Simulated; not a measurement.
What PBE and CCSDT(Q) cost for Ga2HCl

Ga2HCl has 4 atoms, and is taken here as neutral and with spin multiplicity 1. A run at the CCSDT(Q)/cc-pVDZ level (77 basis functions) took 3.1 min, on 1 thread of an Arm Neoverse V2. Every run below took under five minutes.

Neighbour distances: Ga–Ga 2.48 Å, Ga–Cl 2.16 Å, Ga–H 1.56 Å. Single points, computed with an electronic-structure code. Settings: cc-pVDZ (77 functions). Hardware for each run: 1 thread of an Arm Neoverse V2.

Method    Energy (hartree)  Correlation energy (hartree)  Dipole (D)  Wall time  Notes
PBE       −4309.70025       –                             –           7.0 s      unrestricted
revPBE    −4310.10930       –                             –           8.0 s      unrestricted
r²SCAN    −4310.41341       –                             2.38        32 s       unrestricted; also forces
HF        −4306.55724       –                             –           9.5 s      unrestricted
B3LYP     −4310.59310       –                             –           8.5 s      unrestricted
r²SCANh   −4310.39226       –                             –           35 s       unrestricted
ωB97M-V   −4310.24758       –                             2.42        38 s       unrestricted; also forces
B2PLYP    −4309.49240       –                             –           24 s       33 frozen orbitals; unrestricted
MP2       −4306.77805       −0.22081                      –           11 s       33 frozen orbitals; unrestricted
RPA@PBE   −4306.92817       −0.42399                      –           16 s       33 frozen orbitals; unrestricted
CCSD(T)   −4306.82753       −0.27543                      –           6.5 s      33 frozen orbitals; also forces
CCSDT(Q)  −4306.82881       −0.27156                      –           3.1 min    33 frozen orbitals; unrestricted

No ratio to PBE is drawn for the higher levels, because of different settings or searches for a lower state. ⟨S²⟩ of the unrestricted determinant reaches 0.59, against 0.00 for a pure spin state. The T1 diagnostic reaches 0.098, so coupled cluster is less dependable here than usual.

The CCSDT(Q) run was launched with:
    dft run in.yaml --threads 1 --pin off --events-out ev --progress --plain --max-ram 2393MiB

Times are wall-clock times, each measured once on a shared host, where other jobs can slow it. The program was a development build of December 2026, and later builds may differ in speed. Unless noted, its times include a search for a lower state from other starts. Results belong to these settings; their convergence is not shown here.
